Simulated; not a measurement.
The cost of calculations on In5Sb

The system is a crystal of composition In5Sb. A run at the r²SCAN level (6 atoms, 6×6×6 k mesh) needed 23 s, on 1 thread of an Intel Xeon 6975P-C (Granite Rapids). Every run below took under five minutes.

Cell: 6 atoms, space group R32, edges of 6.585 Å, angles of 52.8°, 27.98 Å³ per atom. Single points with forces and stress, computed with an electronic-structure code. Settings: a 6×6×6 k mesh; no spin polarisation. Hardware for each run: 1 thread of an Intel Xeon 6975P-C (Granite Rapids).

Method  Basis        Gap (eV)  Pressure (GPa)  Largest force (eV/Å)  Wall time  Notes
PBE     PAW, 420 eV  none      0.0             0.002                 88 s       also bands on a path, DOS, Bader charges, populations and fields on a grid
r²SCAN  PAW, 500 eV  none      −1.4            0.038                 23 s

No cost ratio is given, since the runs differ in settings.

The r²SCAN run was launched with:
    dft run input.yaml --threads 1 --pin off --max-ram 2560MiB --backend cpu --events-out ev --progress --plain --runs-dir out

Times are wall-clock times, each measured once on a shared host, where other jobs can slow it. The times of the program are those of a development build of December 2026. Results belong to these settings; their convergence is not shown here.
